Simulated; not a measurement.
# What HF and r²SCAN cost for GeSiH4S

GeSiH4S has 7 atoms, and is taken here as neutral and with spin multiplicity 1. A run at the r²SCAN-D4/def2-SVP level (88 basis functions) finished in 1.6 s, on 2 threads of an Arm Neoverse V1.

Neighbour distances include: Ge–S 2.46 Å, Ge–Si 2.38 Å, Si–S 2.09 Å, Ge–H 1.65 Å. No bond of normal length joins GeSiH2S, H and H, which come within 0.80 Å. Single points, run with an electronic-structure code. Each run used 2 threads of an Arm Neoverse V1.

| Method | Basis | Energy (hartree) | Wall time | Notes |
| --- | --- | --- | --- | --- |
| r²SCAN-D4 | def2-SVP (88 functions) | −2766.50156 | 1.6 s | no search from other starts |
| HF | STO-3G (40 functions) | −2732.71445 | 0.20 s |  |

No cost ratio is given, since the runs differ in settings.

The r²SCAN-D4/def2-SVP run was launched with `dft run input.yaml --threads 2 --pin off --max-ram 4350MiB --events-out events.jsonl --progress --plain --runs-dir runs`.

Times are wall-clock times, each measured once on a shared host, where other jobs can slow it. The program was a development build of December 2026, and later builds may differ in speed. Unless noted, its times include a search for a lower state from other starts. Results belong to these settings; their convergence is not shown here.
